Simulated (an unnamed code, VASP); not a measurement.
# Be2TeO at 3 levels of theory: results, times and hardware

The system is a crystal of composition Be2TeO. A run at the HSE06 level (4 atoms, 6×6×2 k mesh) took 7.4 min in VASP, with 1 MPI rank on an Intel Xeon.

Cell: 4 atoms, space group P3m1, edges of 3.491, 3.491 and 5.507 Å, angles of 90°, 90° and 120°, 14.53 Å³ per atom. Single points with forces and stress, computed with VASP 6.6.1. Settings: no spin polarisation.

| Method | Basis | k mesh | Gap (eV) | Pressure (GPa) | Largest force (eV/Å) | Wall time | Hardware |
| --- | --- | --- | --- | --- | --- | --- | --- |
| PBE | PAW (Be, O, Te), 600 eV | 6×6×4 | none | 1.3 | 0.202 | 20 s | 1 MPI rank, AMD EPYC (Zen 5) |
| r²SCAN | PAW (Be, O, Te), 660 eV | 5×5×5 | none | 0.5 | 0.037 | 56 s | 1 MPI rank, Intel Xeon |
| HSE06 | PAW (Be, O, Te), 520 eV | 6×6×2 | none | −1.1 | 0.083 | 7.4 min | 1 MPI rank, Intel Xeon |

No ratio to PBE is drawn for r²SCAN or HSE06, since the runs differ in hardware and settings. The times of r²SCAN and HSE06 include a first step with PBE, which took 14 s and 9.9 s.

The cell is the same as above. Single points with forces and stress, run with the unnamed code. Settings: no spin polarisation.

| Method | Basis | k mesh | Gap (eV) | Pressure (GPa) | Largest force (eV/Å) | Notes |
| --- | --- | --- | --- | --- | --- | --- |
| PBE | PAW, 420 eV | 12×12×6 | none | 1.0 | 0.181 | also bands on a path |
| r²SCAN | PAW, 500 eV | 6×6×4 | none | 0.1 | 0.123 |  |
| HSE06 | PAW, 420 eV | 6×6×2 | none | −1.0 | 0.066 |  |

No ratio to PBE is drawn for r²SCAN or HSE06, since the runs differ in hardware and settings.

Starting cell: 4 atoms, space group P3m1, edges of 3.479, 3.479 and 5.575 Å, angles of 90°, 90° and 120°, 14.61 Å³ per atom. Relaxation of cell and atoms, run with VASP 6.6.1. Settings: plane waves to 660 eV with PAW (Be, O, Te); a 12×12×4 k mesh; no spin polarisation. r²SCAN took 28 min with 1 MPI rank on an AMD EPYC (Zen 5). Result: relaxed volume 14.56 Å³/atom, no gap.

The time of r²SCAN includes a first relaxation with PBE, which took 2.7 min.

Each step of the HSE06 (VASP) run was launched with `mpirun -np 1 vasp_std > vasp.out`.

Times are wall-clock times, each measured once on a shared host, where other jobs can slow it. The 6×6×2 mesh is coarse, and a denser one would cost more. The results hold for the settings shown, and need not be converged.
